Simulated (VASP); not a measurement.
The cost of calculations on BaCu3O4

The system is a crystal of composition BaCu3O4. A run at the r²SCAN level (8 atoms, 4×4×5 shifted k mesh) finished in 18 min in VASP, with 1 MPI rank on an Intel Xeon Platinum 8488C (Sapphire Rapids).

Cell: 8 atoms, space group Cmmm, edges of 6.140, 6.140 and 3.920 Å, angles of 90°, 90° and 126.8°, 14.80 Å³ per atom. Single point with forces, stress and populations, computed with VASP 6.6.1. Settings: plane waves to 600 eV with PAW (Ba_sv, Cu, O); a 4×4×5 k mesh; spin-polarised. PBE took 7.2 min with 1 MPI rank on an Intel Xeon Platinum 8375C (Ice Lake). Result: no gap, pressure 47.7 GPa, largest force 8.780 eV/Å.

The forces show that the atoms are well away from equilibrium.

Another cell: 8 atoms, space group Cmmm, edges of 6.154, 6.154 and 3.929 Å, angles of 90°, 90° and 53.2°, 14.89 Å³ per atom. Single point with forces, stress and populations, run with VASP 6.6.1. Settings: plane waves to 660 eV with PAW (Ba_sv, Cu, O); a 4×4×5 shifted k mesh; spin-polarised. r²SCAN took 18 min with 1 MPI rank on an Intel Xeon Platinum 8488C (Sapphire Rapids). Result: no gap, pressure 43.4 GPa, largest force 9.022 eV/Å.

The forces show that the atoms are well away from equilibrium. The time of r²SCAN includes a first step with PBE, which took 5.9 min. A busy host probably lengthened the run of r²SCAN.

Each step of the r²SCAN run was launched with:
    mpirun -np 1 vasp_std > vasp.out

Times are wall-clock times, each measured once on a host shared with other jobs, which makes it rough. The results hold for the settings shown, and need not be converged.
